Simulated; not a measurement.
# Zn16CO16 at 4 levels of theory: results, times and hardware

The system is a supercell of composition Zn16CO16. A run at the HSE06 level (33 atoms, 1×1×1 shifted k mesh) took 15 s, on one NVIDIA H100 GPU and 2 threads of an AMD EPYC 7R13 (Zen 3). Every run below took under a minute.

Cell: 33 atoms, edges of 6.559, 6.559 and 10.586 Å, angles of 90°, 90° and 120°, 11.95 Å³ per atom. Single points with forces, computed with an electronic-structure code. Settings: no spin polarisation. Hardware for each run: one NVIDIA H100 GPU and 2 threads of an AMD EPYC 7R13 (Zen 3).
- LDA (plane waves to 420 eV with PAW; 1×1×1 shifted mesh): 3.9 s; gap 0.97 eV, largest force 0.346 eV/Å
- PBE (plane waves to 420 eV with PAW; 2×2×2 shifted mesh): 5.5 s; gap 0.36 eV, largest force 0.544 eV/Å
- r²SCAN (plane waves to 500 eV with PAW; 1×1×1 shifted mesh): 4.3 s; gap 1.34 eV, largest force 0.192 eV/Å
- HSE06 (plane waves to 420 eV with PAW; 1×1×1 shifted mesh): 15 s; gap 2.37 eV, largest force 0.392 eV/Å

No ratio to PBE is drawn for r²SCAN or HSE06, since the runs differ in settings. The gap is 1.40 eV wider with HSE06 than with LDA. At one k point in this cell, the results of HSE06 may be off.

Each time is the wall time of a single run on a shared host, where other jobs can slow it. Other jobs may have used the GPU too. The times of the program are those of a development build of December 2026. Gaps lie between the cell's highest filled and lowest empty level on the k mesh. The 1×1×1 mesh is coarse, and a denser one would cost more. The results hold for the settings shown, and need not be converged.
